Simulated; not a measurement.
# How long does ωB97X take for GeSiH5OF?

GeSiH5OF (SMILES O[SiH](F)[GeH3]) has 9 atoms, and is taken here as neutral and with spin multiplicity 3, which need not be its ground state. A run at the ωB97X/6-31G level (68 basis functions) needed 14 s, on 4 threads of an Intel Xeon Platinum 8375C (Ice Lake). Every run below took under a minute.

Neighbour distances include: Ge–Si 2.37 Å, Si–F 1.60 Å, Si–O 1.64 Å, Ge–H 1.54 Å. Single point, computed with an electronic-structure code. Settings: 6-31G (68 functions); unrestricted. ωB97X took 14 s on 4 threads of an Intel Xeon Platinum 8375C (Ice Lake). Result: energy −2543.89546 hartree.

Another geometry was used too. Neighbour distances include: Ge–Si 2.31 Å, Si–F 1.61 Å, Si–O 1.61 Å, Ge–H 1.50 Å. Single point, computed with an electronic-structure code. Settings: def2-SVP (103 functions); unrestricted; no search from other starts. r²SCAN-D4 took 4.8 s on 1 thread of an Intel Xeon 6975P-C (Granite Rapids). Result: energy −2543.82763 hartree.

The ωB97X/6-31G run was launched with `dft run in.yaml --threads 4 --pin off --events-out ev --progress --plain --max-ram 10444MiB`.

Times are wall-clock times, each measured once on a host shared with other jobs, which makes it rough. The program was a development build of December 2026, and later builds may differ in speed. Unless noted, its times include a search for a lower state from other starts. The results hold for the settings shown, and need not be converged.
